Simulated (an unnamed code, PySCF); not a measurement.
# The cost of calculations on C3H8O2Si

C3H8O2Si (SMILES C=CO[SiH](C)O) has 14 atoms, and is taken here as neutral and with spin multiplicity 1. A run at the CCSD(T)/def2-SVP level (128 basis functions) finished in 23 s in the unnamed code, on 2 threads of an Intel Xeon at 2.7 GHz.

Neighbour distances include: Si–O 1.65 to 1.69 Å, Si–C 1.86 Å, C–O 1.34 Å, C–C 1.34 Å. NMR calculations, run with PySCF 2.14.0 (with in-house routines). Settings: pcSseg-1 (149 functions); density fitting. Each one ran with 1 thread of an Arm Neoverse V2.

| Method | Mean C shielding (ppm) | Mean H shielding (ppm) | HOMO–LUMO gap (eV) |
| --- | --- | --- | --- |
| LDA | 95.3 | 27.97 | 5.22 |
| PBE | 98.2 | 28.45 | 5.27 |
| B3LYP | 95.8 | 28.68 | 7.00 |

Another geometry was used too. Neighbour distances include: Si–O 1.66 to 1.68 Å, Si–C 1.86 Å, C–O 1.35 Å, C–C 1.33 Å. Single points, run with the unnamed code. Hardware for each run: 2 threads of an Intel Xeon at 2.7 GHz.

| Method | Basis | Energy (hartree) | Correlation energy (hartree) | Wall time | Notes |
| --- | --- | --- | --- | --- | --- |
| MP2 | def2-TZVPP (309 functions) | −558.22870 | −1.09550 | 12 s | 10 frozen orbitals |
| CCSD(T) | def2-SVP (128 functions) | −557.65610 | −0.95677 | 23 s | 10 frozen orbitals |

No cost ratio is given, since the runs differ in settings.

Another geometry was used too. Neighbour distances include: Si–O 1.63 to 1.64 Å, Si–C 1.89 Å, C–O 1.35 Å, C–C 1.32 Å. Single point, run with the unnamed code. Settings: def2-SVP (128 functions); no search from other starts. r²SCAN-D4 took 2.3 s on 2 threads of an Intel Xeon at 2.7 GHz. Result: energy −558.66820 hartree.

The CCSD(T)/def2-SVP run was launched with `dft run input.yaml --threads 2 --pin off --max-ram 4350MiB --events-out events.jsonl --progress --plain --runs-dir runs`.

Each time is the wall time of a single run on a host shared with other jobs, which makes it rough. The times of the unnamed code are those of a development build of December 2026. Unless noted, its times include a search for a lower state from other starts. The results hold for the settings shown, and need not be converged.
